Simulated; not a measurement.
# The cost of calculations on SnH10O5Br4

The system is a periodic cell of composition SnH10O5Br4. A run at the r²SCAN level (40 atoms, 3×3×3 k mesh) needed 2.8 min, on 1 thread of an Arm Neoverse V1. Every run below took under five minutes.

Cell: 40 atoms, space group C2/c, edges of 8.113, 8.113 and 8.868 Å, angles of 101.2°, 101.2° and 77.6°, 13.80 Å³ per atom. Single points with forces, stress, populations and field gradients, computed with an electronic-structure code. Settings: a 3×3×3 k mesh; no spin polarisation. Hardware for each run: 1 thread of an Arm Neoverse V1.

| Method | Basis | Gap (eV) | Pressure (GPa) | Largest force (eV/Å) | Wall time |
| --- | --- | --- | --- | --- | --- |
| PBE | PAW, 420 eV | 2.16 | 1.2 | 0.015 | 83 s |
| r²SCAN | PAW, 500 eV | 2.61 | −1.2 | 0.548 | 2.8 min |

No ratio is drawn from the two times, since the runs differ in settings.

The r²SCAN run was launched with `dft run input.yaml --threads 1 --pin off --max-ram 3072MiB --backend cpu --events-out ev --progress --plain --runs-dir out`.

Times are wall-clock times, each measured once on a shared host, where other jobs can slow it. The program was a development build of December 2026, and later builds may differ in speed. Gaps are read on the k mesh, which can miss the band edges. The results hold for the settings shown, and need not be converged.
